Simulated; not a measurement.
# What PBE and PBE0 cost for In2PF3

In2PF3 has 6 atoms, and is taken here with a charge of −1 and with spin multiplicity 2. A run at the PBE0-D4/def2-TZVPD level (275 basis functions) took 22 s, on 4 threads of an Arm Neoverse V2.

Neighbour distances: In–In 3.09 Å, In–P 2.41 Å, In–F 1.94 to 2.16 Å. Single points, computed with an electronic-structure code. Settings: def2-TZVPD (275 functions); unrestricted; no search from other starts; core potential. Each one ran with 4 threads of an Arm Neoverse V2.
- PBE-D4 (started from an earlier run): 7.5 s; energy −1021.09013 hartree
- PBE0-D4: 22 s; energy −1021.09278 hartree
- ωB97X-V (started from an earlier run): 36 s; energy −1021.28630 hartree

No ratio to PBE-D4 is drawn for PBE0-D4 or ωB97X-V, because of different settings or a start from an earlier run. The highest filled level lies above zero in at least one run, where the extra charge is then held only by the finite basis.

The PBE0-D4 run was launched with `dft run in.yaml --threads 4 --pin off --events-out ev --progress --plain --max-ram 4787MiB`.

Each time is the wall time of a single run on a host shared with other jobs, which makes it rough. The program was a development build of December 2026, and later builds may differ in speed. The results hold for the settings shown, and need not be converged.
